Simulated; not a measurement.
# CH3BN2S: results and run times by method

CH3BN2S has 8 atoms, and is taken here as neutral and with spin multiplicity 1. A run at the CCSD(T)/def2-TZVPP level (208 basis functions) took 1.8 min, on 2 threads of an Arm Neoverse V1. Every run below took under five minutes.

Neighbour distances include: C–S 1.80 Å, B–S 1.88 Å, C–N 1.28 Å, B–N 1.38 to 1.48 Å. Single points, run with an electronic-structure code. Each one ran with 2 threads of an Arm Neoverse V1.

| Method | Basis | Energy (hartree) | Correlation energy (hartree) | HOMO–LUMO gap (eV) | Dipole (D) | Wall time | Notes |
| --- | --- | --- | --- | --- | --- | --- | --- |
| LDA | def2-TZVPP (208 functions) | −569.70043 | – | 3.40 | – | 1.6 s |  |
| BLYP-D4 | def2-TZVPP (208 functions) | −572.54382 | – | 3.50 | – | 3.0 s |  |
| B97M-V | def2-TZVPP (208 functions) | −572.48082 | – | 4.12 | – | 13 s |  |
| r²SCAN-D4 | def2-TZVPP (208 functions) | −572.46152 | – | 3.95 | 2.08 | 6.5 s | also forces |
| BHLYP-D4 | def2-TZVPP (208 functions) | −572.48821 | – | 7.87 | – | 3.9 s |  |
| HSE06-D4 | def2-TZVPP (208 functions) | −572.22960 | – | 4.90 | – | 4.3 s |  |
| PBE0-D4 | def2-TZVPP (208 functions) | −572.24639 | – | 5.68 | – | 3.8 s |  |
| B2PLYP | def2-TZVPP (208 functions) | −572.31729 | – | – | – | 7.0 s | 9 frozen orbitals |
| MP2 | def2-QZVPP (388 functions) | −571.75759 | −0.88301 | – | – | 25 s | 9 frozen orbitals |
| RPA@PBE | def2-TZVPP (208 functions) | −572.11377 | −1.31447 | – | – | 7.0 s | 9 frozen orbitals |
| CCSD(T) | def2-TZVPP (208 functions) | −571.74738 | −0.89171 | – | – | 1.8 min | 9 frozen orbitals |

With matching settings and hardware, B2PLYP/def2-TZVPP took about 4.5 times as long as LDA/def2-TZVPP, RPA@PBE/def2-TZVPP about 4.5 times and CCSD(T)/def2-TZVPP about 70 times. No ratio to LDA/def2-TZVPP is drawn for r²SCAN-D4/def2-TZVPP or MP2/def2-QZVPP, since the runs differ in settings.

The CCSD(T)/def2-TZVPP run was launched with `dft run in.yaml --threads 2 --pin off --events-out ev --progress --plain --max-ram 4352MiB`.

Each time is the wall time of a single run on a shared host, where other jobs can slow it. The program was a development build of December 2026, and later builds may differ in speed. Unless noted, its times include a search for a lower state from other starts. The results hold for the settings shown, and need not be converged.
